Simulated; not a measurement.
# C4H7Sb at 2 levels of theory: results, times and hardware

C4H7Sb (SMILES C=CC=[CH][SbH2]) has 12 atoms, and is taken here as neutral and with spin multiplicity 1. A geometry optimisation at the PBE0-D4/def2-SVP level (117 basis functions) finished in 65 s, on 2 threads of an Arm Neoverse V1. Every run below took under five minutes.

Neighbour distances at the start: C–Sb 2.10 Å, C–C 1.31 to 1.46 Å, Sb–H 1.74 to 1.78 Å, C–H 1.04 to 1.15 Å. Geometry optimisations, computed with an electronic-structure code. Settings: def2-SVP (117 functions); core potential.
- BLYP-D4: 48 s on 2 threads of an Arm Neoverse V2; energy −396.58874 hartree, dipole 0.66 D
- PBE0-D4: 65 s on 2 threads of an Arm Neoverse V1; energy −396.52221 hartree, dipole 0.75 D

No cost ratio is given, since the runs differ in hardware and settings.

The PBE0-D4 run was launched with `dft run input.yaml --threads 2 --pin off --max-ram 3072MiB --backend cpu --events-out ev --progress --plain --runs-dir out`.

Times are wall-clock times, each measured once on a shared host, where other jobs can slow it. The program was a development build of December 2026, and later builds may differ in speed. Unless noted, its times include a search for a lower state from other starts. The results hold for the settings shown, and need not be converged.
